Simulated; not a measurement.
# Timings for In36Se35: PBEsol, HSE06 and more

The system is a supercell of composition In36Se35 with a charge of +2 per cell. A run at the HSE06 level (71 atoms, 1×1×1 shifted k mesh) took 44 s, on one NVIDIA H100 GPU and 4 threads of an AMD EPYC 7R13 (Zen 3), building on an earlier run.

Cell: 71 atoms, edges of 11.921, 11.921 and 16.895 Å, angles of 76.4°, 76.4° and 60°, 28.18 Å³ per atom. Single points with forces, run with an electronic-structure code. Settings: no spin polarisation. Each run used one NVIDIA H100 GPU and 4 threads of an AMD EPYC 7R13 (Zen 3).
- PBEsol (plane waves to 420 eV with PAW (an earlier set); 2×2×2 shifted mesh; started from an earlier run; also populations and analysis of states): 21 s; gap 0.09 eV, largest force 0.110 eV/Å
- r²SCAN (plane waves to 500 eV with PAW (an earlier set); 2×2×2 shifted mesh): 7.9 s; gap 0.12 eV, largest force 0.267 eV/Å
- HSE06 (plane waves to 420 eV with PAW (an earlier set); 1×1×1 shifted mesh; started from an earlier run; also populations and analysis of states): 44 s; largest force 0.246 eV/Å

No ratio to PBEsol is drawn for r²SCAN or HSE06, since the runs differ in settings. At one k point in this cell, the results of HSE06 may be off.

Each time is the wall time of a single run on a host shared with other jobs, which makes it rough. Other jobs may have used the GPU too. The program was a development build of December 2026, and later builds may differ in speed. Gaps lie between the cell's highest filled and lowest empty level on the k mesh. Results belong to these settings; their convergence is not shown here.
